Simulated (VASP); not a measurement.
# NbSe2I: results and run times by method

The system is a crystal of composition NbSe2I. A run at the r²SCAN level (4 atoms, 12×12×4 k mesh) finished in 8.9 min in VASP, with 1 MPI rank on an Intel Xeon.

Cell: 4 atoms, space group P3m1, edges of 3.475, 3.475 and 11.349 Å, angles of 90°, 90° and 120°, 29.66 Å³ per atom. Single points with forces and stress, run with VASP 6.6.1. Settings: a 12×12×4 k mesh; no spin polarisation.

| Method | Basis | Gap (eV) | Pressure (GPa) | Largest force (eV/Å) | Wall time | Hardware |
| --- | --- | --- | --- | --- | --- | --- |
| PBE | PAW (I, Nb_sv, Se), 500 eV | none | 0.0 | 0.003 | 2.8 min | 1 MPI rank, AMD EPYC (Zen 5) |
| r²SCAN | PAW (I, Nb_sv, Se), 550 eV | none | −0.6 | 0.247 | 8.9 min | 1 MPI rank, Intel Xeon |

No cost ratio is given, since the runs differ in hardware and settings. The time of r²SCAN includes a first step with PBE, which took 2.4 min.

Each step of the r²SCAN run was launched with `mpirun -np 1 vasp_std > vasp.out`.

Times are wall-clock times, each measured once on a host shared with other jobs, which makes it rough. The results hold for the settings shown, and need not be converged.
